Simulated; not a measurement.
The cost of calculations on C4H2F3NS

C4H2F3NS (SMILES FC(F)(F)c1cnsc1) has 11 atoms, and is taken here as neutral and with spin multiplicity 1. A run at the CCSD(T)/def2-SVP level (140 basis functions) finished in 45 s, on 4 threads of an Arm Neoverse V1.

Neighbour distances include: N–S 1.68 Å, C–S 1.72 Å, C–F 1.35 to 1.36 Å, C–N 1.32 Å. Single points, run with an electronic-structure code. Each one ran with 4 threads of an Arm Neoverse V1.

Method   Basis                       Energy (hartree)  Correlation energy (hartree)  Wall time  Notes
MP2      def2-TZVPP (318 functions)  −904.87666        −1.74003                      12 s       13 frozen orbitals
CCSD(T)  def2-SVP (140 functions)    −903.81947        −1.43798                      45 s       13 frozen orbitals

No cost ratio is given, since the runs differ in settings.

Another geometry was used too. Neighbour distances include: N–S 1.63 Å, C–S 1.70 Å, C–F 1.34 to 1.35 Å, C–N 1.30 Å. Single point, computed with an electronic-structure code. Settings: def2-SVP (140 functions); no search from other starts. r²SCAN-D4 took 2.3 s on 4 threads of an Arm Neoverse V1. Result: energy −905.32203 hartree.

The CCSD(T)/def2-SVP run was launched with:
    dft run input.yaml --threads 4 --pin off --max-ram 7830MiB --events-out events.jsonl --progress --plain --runs-dir runs

Each time is the wall time of a single run on a host shared with other jobs, which makes it rough. The program was a development build of December 2026, and later builds may differ in speed. Unless noted, its times include a search for a lower state from other starts. The results hold for the settings shown, and need not be converged.
